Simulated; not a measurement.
What HF and r²SCAN cost for CH6AlFOSi

CH6AlFOSi (SMILES [CH3][AlH][O][SiH2]F) has 11 atoms, and is taken here as neutral and with spin multiplicity 1. A run at the r²SCAN-D4/def2-SVP level (108 basis functions) needed 2.2 s, on 2 threads of an Arm Neoverse V1. Every run below took under ten seconds.

Neighbour distances include: Si–F 1.61 Å, Si–O 1.62 Å, Al–O 1.68 Å, Al–C 1.99 Å. Single points, run with an electronic-structure code. Each run used 2 threads of an Arm Neoverse V1.

Method     Basis                     Energy (hartree)  Wall time  Notes
r²SCAN-D4  def2-SVP (108 functions)  −748.36653        2.2 s      no search from other starts
HF         STO-3G (39 functions)     −737.49469        0.18 s

No ratio is drawn from the two times, since the runs differ in settings.

The r²SCAN-D4/def2-SVP run was launched with:
    dft run input.yaml --threads 2 --pin off --max-ram 4350MiB --events-out events.jsonl --progress --plain --runs-dir runs

Each time is the wall time of a single run on a shared host, where other jobs can slow it. The times of the program are those of a development build of December 2026. Unless noted, its times include a search for a lower state from other starts. Results belong to these settings; their convergence is not shown here.
